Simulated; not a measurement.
CH6AsSi at 2 levels of theory: results, times and hardware

CH6AsSi (SMILES C[AsH][SiH2+]) has 9 atoms, and is taken here with a charge of +1 and with spin multiplicity 1. A geometry optimisation at the ωB97M-V/def2-SVP level (94 basis functions) finished in 2.7 min, on 1 thread of an Arm Neoverse V1. Every run below took under five minutes.

Neighbour distances at the start include: Si–As 2.26 Å, C–As 1.96 Å, As–H 1.53 Å, Si–H 1.50 Å. Geometry optimisations, run with an electronic-structure code. Settings: def2-SVP (94 functions). Each run used 1 thread of an Arm Neoverse V1.

Method   Energy (hartree)  Wall time
PBE-D4   −2565.83280       21 s
ωB97M-V  −2566.18571       2.7 min

No cost ratio is given, because of possibly different numbers of steps.

The ωB97M-V run was launched with:
    dft run input.yaml --threads 1 --pin off --max-ram 2560MiB --backend cpu --events-out ev --progress --plain --runs-dir out

Each time is the wall time of a single run on a host shared with other jobs, which makes it rough. The times of the program are those of a development build of December 2026. Unless noted, its times include a search for a lower state from other starts. The results hold for the settings shown, and need not be converged.
